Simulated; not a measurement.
# How long does CCSD(T) take for CH3BSSi?

CH3BSSi has 7 atoms, and is taken here as neutral and with spin multiplicity 1. A run at the CCSD(T)/def2-TZVPP level (188 basis functions) needed 38 s, on 2 threads of an Arm Neoverse V2. Every run below took under a minute.

Neighbour distances include: C–S 1.70 Å, Si–C 1.80 Å, B–Si 1.97 Å, B–C 1.45 Å. Single points, run with an electronic-structure code. Settings: def2-TZVPP (188 functions). Each run used 2 threads of an Arm Neoverse V2.

| Method | Energy (hartree) | Correlation energy (hartree) | HOMO–LUMO gap (eV) | Wall time | Notes |
| --- | --- | --- | --- | --- | --- |
| PBE-D4 | −751.95302 | – | – | 2.2 s |  |
| r²SCAN-D4 | −752.25932 | – | – | 4.8 s |  |
| B3LYP-D4 | −752.40484 | – | – | 2.6 s |  |
| PBE0-D4 | −752.01396 | – | 4.13 | 2.9 s |  |
| ωB97M-V | −752.27831 | – | – | 9.5 s |  |
| CCSD(T) | −751.26878 | −0.61711 | – | 38 s | 12 frozen orbitals |

At the same numerical settings on the same kind of machine, r²SCAN-D4 took about 2.2 times as long as PBE-D4, ωB97M-V about 4.3 times and CCSD(T) about 17 times.

The CCSD(T) run was launched with `dft run in.yaml --threads 2 --pin off --events-out ev --progress --plain --max-ram 4352MiB`.

Times are wall-clock times, each measured once on a host shared with other jobs, which makes it rough. The program was a development build of December 2026, and later builds may differ in speed. Unless noted, its times include a search for a lower state from other starts. The results hold for the settings shown, and need not be converged.
